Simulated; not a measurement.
# How long does CCSDT(Q) take for GaAlNH?

GaAlNH has 4 atoms, and is taken here as neutral and with spin multiplicity 1. A run at the CCSDT(Q)/cc-pVDZ level (64 basis functions) took 36 s, on 1 thread of an Arm Neoverse V1.

Neighbour distances: Ga–Al 2.59 Å, Al–N 1.72 Å, N–H 1.02 Å. Single points, computed with an electronic-structure code. Hardware for each run: 1 thread of an Arm Neoverse V1.

| Method | Basis | Energy (hartree) | Correlation energy (hartree) | Wall time | Notes |
| --- | --- | --- | --- | --- | --- |
| BLYP | cc-pVDZ (64 functions) | −2222.62707 | – | 9.0 s | unrestricted |
| PBE | cc-pVDZ (64 functions) | −2222.06673 | – | 8.5 s | unrestricted |
| r²SCAN | cc-pVDZ (64 functions) | −2222.47498 | – | 21 s | unrestricted |
| HF | cc-pVDZ (64 functions) | −2220.10831 | – | 21 s | unrestricted |
| B3LYP | cc-pVDZ (64 functions) | −2222.62350 | – | 5.5 s | unrestricted |
| PBE0 | cc-pVDZ (64 functions) | −2222.11508 | – | 7.0 s | unrestricted |
| ωB97M-V | cc-pVDZ (64 functions) | −2222.41166 | – | 20 s | unrestricted |
| B2PLYP | cc-pVDZ (64 functions) | −2221.96457 | – | 22 s | 20 frozen orbitals; unrestricted |
| MP2 | 6-31G* (71 functions) | −2220.29755 | −0.46969 | 1.6 s | 15 frozen orbitals |
| RPA@PBE | cc-pVDZ (64 functions) | −2220.53504 | −0.48670 | 12 s | 20 frozen orbitals; unrestricted |
| MRCISD+Q(8,8) | cc-pVDZ (64 functions) | −2220.41592 | – | 20 s | frozen core |
| CCSD(T) | cc-pVDZ (64 functions) | −2220.41801 | −0.32415 | 3.7 s | 20 frozen orbitals |
| CCSDT(Q) | cc-pVDZ (64 functions) | −2220.42254 | −0.32869 | 36 s | 20 frozen orbitals |

At the same numerical settings on the same kind of machine, CCSD(T)/cc-pVDZ took about 0.19 times as long as MRCISD+Q(8,8)/cc-pVDZ, and CCSDT(Q)/cc-pVDZ about 1.8 times. A ratio under one can come from fewer iterations or a quieter host. ⟨S²⟩ of the unrestricted determinant reaches 0.93, against 0.00 for a pure spin state. CCSDT(Q)/cc-pVDZ lies 4.53 millihartree below CCSD(T)/cc-pVDZ. The T1 diagnostic reaches 0.051, so coupled cluster is less dependable here than usual.

The CCSDT(Q)/cc-pVDZ run was launched with `dft run in.yaml --threads 1 --pin off --events-out ev --progress --plain --max-ram 2393MiB`.

Times are wall-clock times, each measured once on a shared host, where other jobs can slow it. The times of the program are those of a development build of December 2026. Unless noted, its times include a search for a lower state from other starts. The results hold for the settings shown, and need not be converged.
